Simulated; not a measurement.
# What HF and r²SCAN cost for C6H9NO

C6H9NO (SMILES NC1C=CC=C(O)C1) has 17 atoms, and is taken here as neutral and with spin multiplicity 1. A run at the r²SCAN-D4/def2-SVP level (157 basis functions) needed 6.0 s, on 2 threads of an Intel Xeon at 2.5 GHz (Skylake/Cascade Lake). Every run below took under ten seconds.

Neighbour distances include: C–O 1.36 Å, C–N 1.45 Å, C–C 1.33 to 1.54 Å, O–H 0.97 Å. Single points, computed with an electronic-structure code. Hardware for each run: 2 threads of an Intel Xeon at 2.5 GHz (Skylake/Cascade Lake).

| Method | Basis | Energy (hartree) | HOMO–LUMO gap (eV) | Wall time | Notes |
| --- | --- | --- | --- | --- | --- |
| r²SCAN-D4 | def2-SVP (157 functions) | −363.52034 | 3.65 | 6.0 s | no search from other starts |
| HF | STO-3G (49 functions) | −357.19262 | – | 1.2 s |  |

No ratio is drawn from the two times, since the runs differ in settings.

The r²SCAN-D4/def2-SVP run was launched with `dft run input.yaml --threads 2 --pin off --max-ram 5220MiB --events-out events.jsonl --progress --plain --runs-dir runs`.

Each time is the wall time of a single run on a shared host, where other jobs can slow it. The times of the program are those of a development build of December 2026. Unless noted, its times include a search for a lower state from other starts. The results hold for the settings shown, and need not be converged.
